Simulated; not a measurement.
# What HF and r²SCAN cost for C4H9NO2S

C4H9NO2S (SMILES O=S1(=O)CCNCC1) has 17 atoms, and is taken here as neutral and with spin multiplicity 1. A run at the r²SCAN-D4/def2-SVP level (161 basis functions) finished in 1.5 s, on 4 threads of an Intel Xeon Platinum 8488C (Sapphire Rapids). Every run below took under ten seconds.

Neighbour distances include: S–O 1.44 Å, C–S 1.83 Å, C–N 1.45 to 1.46 Å, C–C 1.51 to 1.52 Å. Single points, run with an electronic-structure code. Each one ran with 4 threads of an Intel Xeon Platinum 8488C (Sapphire Rapids).

| Method | Basis | Energy (hartree) | Wall time | Notes |
| --- | --- | --- | --- | --- |
| r²SCAN-D4 | def2-SVP (161 functions) | −760.53790 | 1.5 s | no search from other starts |
| HF | STO-3G (53 functions) | −749.08212 | 0.24 s |  |

No cost ratio is given, since the runs differ in settings.

The r²SCAN-D4/def2-SVP run was launched with `dft run input.yaml --threads 4 --pin off --max-ram 7830MiB --events-out events.jsonl --progress --plain --runs-dir runs`.

Times are wall-clock times, each measured once on a host shared with other jobs, which makes it rough. The times of the program are those of a development build of December 2026. Unless noted, its times include a search for a lower state from other starts. The results hold for the settings shown, and need not be converged.
